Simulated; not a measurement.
The cost of calculations on C5H14Si

C5H14Si has 20 atoms, and is taken here with a charge of +1 and with spin multiplicity 2. A run at the CCSD(T)/def2-TZVPP level (393 basis functions) needed 4.3 min, on one NVIDIA H100 GPU and 2 threads of an AMD EPYC 7R13 (Zen 3).

Neighbour distances: Si–C 1.88 Å, C–C 1.53 to 1.54 Å, Si–H 1.49 Å, C–H 1.09 to 1.10 Å. Single points, run with an electronic-structure code. Settings: unrestricted. Each run used one NVIDIA H100 GPU and 2 threads of an AMD EPYC 7R13 (Zen 3).

Method     Basis                       Energy (hartree)  Correlation energy (hartree)  Wall time  Notes
PBE-D4     def2-TZVPP (393 functions)  −487.74181        –                             22 s
r²SCAN-D4  def2-TZVPP (393 functions)  −488.01906        –                             23 s
B3LYP-D4   def2-TZVPP (393 functions)  −488.22270        –                             28 s
PBE0-D4    def2-TZVPP (393 functions)  −487.80279        –                             19 s
ωB97M-V    def2-TZVPP (393 functions)  −488.00459        –                             35 s
B2PLYP     def2-TZVPP (393 functions)  −487.83811        –                             34 s       10 frozen orbitals
MP2        def2-QZVPP (775 functions)  −487.21917        −1.05324                      52 s       10 frozen orbitals
CCSD(T)    def2-TZVPP (393 functions)  −487.26517        −1.11823                      4.3 min    10 frozen orbitals

No ratio to PBE-D4/def2-TZVPP is drawn for the higher levels, because of different settings or searches for a lower state.

The CCSD(T)/def2-TZVPP run was launched with:
    dft run in.yaml --threads 2 --pin off --events-out ev --progress --plain --max-ram 32768MiB --backend cuda --devices 0, --max-vram 18GiB

Each time is the wall time of a single run on a host shared with other jobs, which makes it rough. Other jobs may have used the GPU too. The times of the program are those of a development build of December 2026. Unless noted, its times include a search for a lower state from other starts. Results belong to these settings; their convergence is not shown here.
